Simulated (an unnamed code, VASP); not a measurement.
# The cost of calculations on LuAu3B

The system is a crystal of composition LuAu3B. A run at the r²SCAN level (5 atoms, 8×8×8 k mesh) finished in 70 s in the unnamed code, on 1 thread of an Arm Neoverse V2, building on an earlier run.

Starting cell: 5 atoms, space group Pm-3m, edges of 4.276 Å, angles of 90°, 15.63 Å³ per atom. Relaxation of cell and atoms, computed with VASP 6.6.1. Settings: plane waves to 600 eV with PAW (Au, B, Lu); an 8×8×8 k mesh; no spin polarisation; PBE. Result: relaxed volume 17.81 Å³/atom, no gap.

Another cell: 5 atoms, space group Pm-3m, edges of 4.265 Å, angles of 90°, 15.51 Å³ per atom. Single point with forces, stress, bands on a path, DOS, Bader charges, populations and fields on a grid, computed with the unnamed code. Settings: plane waves to 500 eV with PAW; an 8×8×8 k mesh; no spin polarisation; started from an earlier run. r²SCAN took 70 s on 1 thread of an Arm Neoverse V2. Result: no gap, pressure 21.9 GPa.

The r²SCAN run was launched with `dft run input.yaml --threads 1 --pin off --max-ram 2560MiB --backend cpu --events-out ev --progress --plain --runs-dir out`.

Times are wall-clock times, each measured once on a host shared with other jobs, which makes it rough. The unnamed code was a development build of December 2026, and later builds may differ in speed. Results belong to these settings; their convergence is not shown here.
